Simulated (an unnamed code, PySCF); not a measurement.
What r²SCAN cost for C5H11

C5H11 (SMILES C[CH+]CCC) has 16 atoms, and is taken here with a charge of +1 and with spin multiplicity 1.

Neighbour distances: C–C 1.43 to 1.55 Å, C–H 1.09 to 1.11 Å. Single points, run with the unnamed code. Each run used 2 threads of an Arm Neoverse V1.

Method     Basis                     Energy (hartree)  Wall time  Notes
r²SCAN-D4  def2-SVP (125 functions)  −196.56356        2.4 s      no search from other starts
HF         STO-3G (36 functions)     −193.18439        0.18 s

No ratio is drawn from the two times, since the runs differ in settings.

Another geometry was used too. Neighbour distances: C–C 1.42 to 1.59 Å, C–H 1.09 to 1.13 Å. NMR calculation, run with PySCF 2.14.0 (with in-house routines). Settings: pcSseg-1 (140 functions); density fitting; CAM-B3LYP. Result: mean C shielding 125.9 ppm, mean H shielding 28.50 ppm, HOMO–LUMO gap 10.46 eV.

The r²SCAN-D4/def2-SVP run was launched with:
    dft run input.yaml --threads 2 --pin off --max-ram 4350MiB --events-out events.jsonl --progress --plain --runs-dir runs

Times are wall-clock times, each measured once on a host shared with other jobs, which makes it rough. The unnamed code was a development build of December 2026, and later builds may differ in speed. Unless noted, its times include a search for a lower state from other starts. The results hold for the settings shown, and need not be converged.
